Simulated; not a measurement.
# How long does CCSD(T) take for Si2NHF?

Si2NHF (SMILES F[SiH]N=[Si]) has 5 atoms, and is taken here as neutral and with spin multiplicity 2. A run at the CCSD(T)/def2-SVP level (69 basis functions) finished in 18 s, on 1 thread of an AMD EPYC (Zen 3). Every run below took under a minute.

Neighbour distances: Si–F 1.63 Å, Si–N 1.58 to 1.70 Å, Si–H 1.50 Å. Single points, computed with an electronic-structure code. Settings: unrestricted. Hardware for each run: 1 thread of an AMD EPYC (Zen 3).

| Method | Basis | Energy (hartree) | Correlation energy (hartree) | Dipole (D) | Wall time | Notes |
| --- | --- | --- | --- | --- | --- | --- |
| PBE0 | def2-TZVPD (172 functions) | −733.89499 | – | 2.79 | 23 s | also forces |
| MP2 | def2-TZVPP (160 functions) | −733.10759 | −0.63751 | – | 20 s | 12 frozen orbitals |
| CCSD(T) | def2-SVP (69 functions) | −732.59819 | −0.53827 | – | 18 s | 12 frozen orbitals |

No ratio to PBE0/def2-TZVPD is drawn for MP2/def2-TZVPP or CCSD(T)/def2-SVP, since the runs differ in settings.

Another geometry was used too. Neighbour distances: Si–F 1.63 Å, Si–N 1.63 to 1.66 Å, Si–H 1.44 Å. Single point, computed with an electronic-structure code. Settings: def2-SVP (69 functions); unrestricted; no search from other starts. r²SCAN-D4 took 7.5 s on 1 thread of an AMD EPYC (Zen 3). Result: energy −733.77018 hartree.

The CCSD(T)/def2-SVP run was launched with `dft run input.yaml --threads 1 --pin off --max-ram 2610MiB --events-out events.jsonl --progress --plain --runs-dir runs`.

Each time is the wall time of a single run on a shared host, where other jobs can slow it. The times of the program are those of a development build of December 2026. Unless noted, its times include a search for a lower state from other starts. The results hold for the settings shown, and need not be converged.
